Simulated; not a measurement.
# Timings for C3H6Cl2Si2: HF and r²SCAN

C3H6Cl2Si2 (SMILES ClC[SiH2]C#C[SiH2]Cl) has 13 atoms, and is taken here as neutral and with spin multiplicity 1. A run at the r²SCAN-D4/def2-SVP level (144 basis functions) finished in 1.2 s, on 4 threads of an Intel Xeon Platinum 8375C (Ice Lake).

Neighbour distances include: Si–Cl 2.02 Å, C–Cl 1.79 Å, Si–C 1.85 to 1.92 Å, C–C 1.21 Å. Single points, computed with an electronic-structure code. Each run used 4 threads of an Intel Xeon Platinum 8375C (Ice Lake).

| Method | Basis | Energy (hartree) | Wall time | Notes |
| --- | --- | --- | --- | --- |
| r²SCAN-D4 | def2-SVP (144 functions) | −1616.57308 | 1.2 s | no search from other starts |
| HF | STO-3G (57 functions) | −1596.10856 | 0.20 s |  |

No ratio is drawn from the two times, since the runs differ in settings.

The r²SCAN-D4/def2-SVP run was launched with `dft run input.yaml --threads 4 --pin off --max-ram 7830MiB --events-out events.jsonl --progress --plain --runs-dir runs`.

Each time is the wall time of a single run on a host shared with other jobs, which makes it rough. The program was a development build of December 2026, and later builds may differ in speed. Unless noted, its times include a search for a lower state from other starts. The results hold for the settings shown, and need not be converged.
